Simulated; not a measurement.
The cost of calculations on C5H10AlB

C5H10AlB has 17 atoms, and is taken here as neutral and with spin multiplicity 1. A run at the CCSD(T)/def2-SVP level (152 basis functions) needed 35 s, on 4 threads of an Arm Neoverse V1.

Neighbour distances include: Al–C 1.94 to 2.37 Å, C–C 1.35 to 1.60 Å, B–C 1.54 to 1.95 Å, Al–H 1.58 Å. Single points, computed with an electronic-structure code. Each run used 4 threads of an Arm Neoverse V1.

Method   Basis                       Energy (hartree)  Correlation energy (hartree)  Wall time  Notes
MP2      def2-TZVPP (368 functions)  −462.81487        −1.02548                      16 s       11 frozen orbitals
CCSD(T)  def2-SVP (152 functions)    −462.41730        −0.94910                      35 s       11 frozen orbitals

No cost ratio is given, since the runs differ in settings.

The CCSD(T)/def2-SVP run was launched with:
    dft run input.yaml --threads 4 --pin off --max-ram 7830MiB --events-out events.jsonl --progress --plain --runs-dir runs

Each time is the wall time of a single run on a shared host, where other jobs can slow it. The times of the program are those of a development build of December 2026. Unless noted, its times include a search for a lower state from other starts. Results belong to these settings; their convergence is not shown here.
